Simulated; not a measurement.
# How long does B3LYP take for SnH3O2Cl?

SnH3O2Cl has 7 atoms, and is taken here as neutral and with spin multiplicity 1. A geometry optimisation at the B3LYP-D4/def2-SVP level (87 basis functions) took 74 s, on 2 threads of an AMD EPYC 7R43 (Zen 3). Every run below took under five minutes.

Neighbour distances at the start: Sn–O 2.00 to 2.02 Å, Cl–H 1.33 Å, O–H 0.97 Å. No bond of normal length joins SnH2O2 and HCl, which come within 2.94 Å. Geometry optimisation, run with an electronic-structure code. Settings: def2-SVP (87 functions); core potential. B3LYP-D4 took 74 s on 2 threads of an AMD EPYC 7R43 (Zen 3). Result: energy −826.68256 hartree, dipole 2.95 D.

Neighbour distances at the start: Sn–O 2.02 to 2.03 Å, Cl–H 1.34 Å, O–H 0.98 Å. No bond of normal length joins SnH2O2 and HCl, which come within 2.94 Å. Geometry optimisation, run with an electronic-structure code. Settings: def2-SVP (87 functions); core potential. PBE took 42 s on 2 threads of an Intel Xeon 6975P-C (Granite Rapids). Result: energy −826.23798 hartree, dipole 2.93 D.

The B3LYP-D4 run was launched with `dft run input.yaml --threads 2 --pin off --max-ram 3072MiB --backend cpu --events-out ev --progress --plain --runs-dir out`.

Times are wall-clock times, each measured once on a shared host, where other jobs can slow it. The program was a development build of December 2026, and later builds may differ in speed. Unless noted, its times include a search for a lower state from other starts. The results hold for the settings shown, and need not be converged.
